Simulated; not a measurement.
# How long does r²SCAN take for Ga2H2Cl4?

Ga2H2Cl4 has 8 atoms, and is taken here as neutral and with spin multiplicity 1. A run at the r²SCAN-D4/def2-SVP level (146 basis functions) finished in 3.6 s, on 2 threads of an Arm Neoverse V2. Every run below took under ten seconds.

Neighbour distances: Ga–Cl 2.12 to 2.69 Å, Ga–H 1.54 Å, Cl–H 1.29 Å. Single points, computed with an electronic-structure code. Hardware for each run: 2 threads of an Arm Neoverse V2.

| Method | Basis | Energy (hartree) | HOMO–LUMO gap (eV) | Wall time | Notes |
| --- | --- | --- | --- | --- | --- |
| r²SCAN-D4 | def2-SVP (146 functions) | −5690.73342 | 5.23 | 3.6 s | no search from other starts |
| HF | STO-3G (74 functions) | −5621.41407 | – | 4.5 s |  |

No ratio is drawn from the two times, since the runs differ in settings.

The r²SCAN-D4/def2-SVP run was launched with `dft run input.yaml --threads 2 --pin off --max-ram 6090MiB --events-out events.jsonl --progress --plain --runs-dir runs`.

Times are wall-clock times, each measured once on a shared host, where other jobs can slow it. The program was a development build of December 2026, and later builds may differ in speed. Unless noted, its times include a search for a lower state from other starts. Results belong to these settings; their convergence is not shown here.
